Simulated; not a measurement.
# LaBiSe2F: results and run times by method

The system is a crystal of composition LaBiSe2F. A relaxation of cell and atoms at the r²SCAN level (10 atoms, 6×6×2 k mesh) finished in 4.2 min, on 4 threads of an AMD EPYC (Zen 3). Every run below took under five minutes.

Starting cell: 10 atoms, space group P4/nmm, edges of 4.116, 4.116 and 14.708 Å, angles of 90°, 24.92 Å³ per atom. Relaxations of cell and atoms, run with an electronic-structure code. Settings: a 6×6×2 k mesh; no spin polarisation. Hardware for each run: 4 threads of an AMD EPYC (Zen 3).
- PBE (plane waves to 420 eV with PAW): 2.6 min; relaxed volume 24.28 Å³/atom, no gap
- PBEsol (plane waves to 420 eV with PAW): 2.6 min; relaxed volume 23.26 Å³/atom, no gap
- r²SCAN (plane waves to 500 eV with PAW): 4.2 min; relaxed volume 23.98 Å³/atom, no gap

No ratio to PBE is drawn for r²SCAN, since the runs differ in settings.

The r²SCAN run was launched with `dft run input.yaml --threads 4 --pin off --max-ram 10240MiB --backend cpu --events-out ev --progress --plain --runs-dir out`.

Each time is the wall time of a single run on a shared host, where other jobs can slow it. The times of the program are those of a development build of December 2026. The results hold for the settings shown, and need not be converged.
